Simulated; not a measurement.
# CH3IOSi at 2 levels of theory: results, times and hardware

CH3IOSi has 7 atoms, and is taken here with a charge of −1 and with spin multiplicity 2. A run at the r²SCAN50-D3(BJ)/def2-TZVPP level (196 basis functions) needed 37 s, on 2 threads of an AMD EPYC 7B13 (Zen 3). Every run below took under a minute.

Neighbour distances include: Si–I 2.41 Å, Si–O 1.65 Å, Si–C 1.80 Å, C–O 1.49 Å. Single point, run with an electronic-structure code. Settings: STO-3G (49 functions); unrestricted. SVWN5 took 0.75 s on 2 threads of an AMD EPYC 7B13 (Zen 3). Result: energy −7244.17172 hartree.

Another geometry was used too. Neighbour distances include: Si–I 2.40 Å, Si–O 1.80 Å, Si–C 1.92 Å, C–O 1.51 Å. The geometry need not be a minimum. Single point, computed with an electronic-structure code. Settings: def2-TZVPP (196 functions); unrestricted; core potential. r²SCAN50-D3(BJ) took 37 s on 2 threads of an AMD EPYC 7B13 (Zen 3). Result: energy −702.30180 hartree.

The r²SCAN50-D3(BJ)/def2-TZVPP run was launched with `dft run in.yaml --threads 2 --pin off --events-out ev --progress --plain --max-ram 4352MiB`.

Times are wall-clock times, each measured once on a shared host, where other jobs can slow it. The times of the program are those of a development build of December 2026. Unless noted, its times include a search for a lower state from other starts. The results hold for the settings shown, and need not be converged.
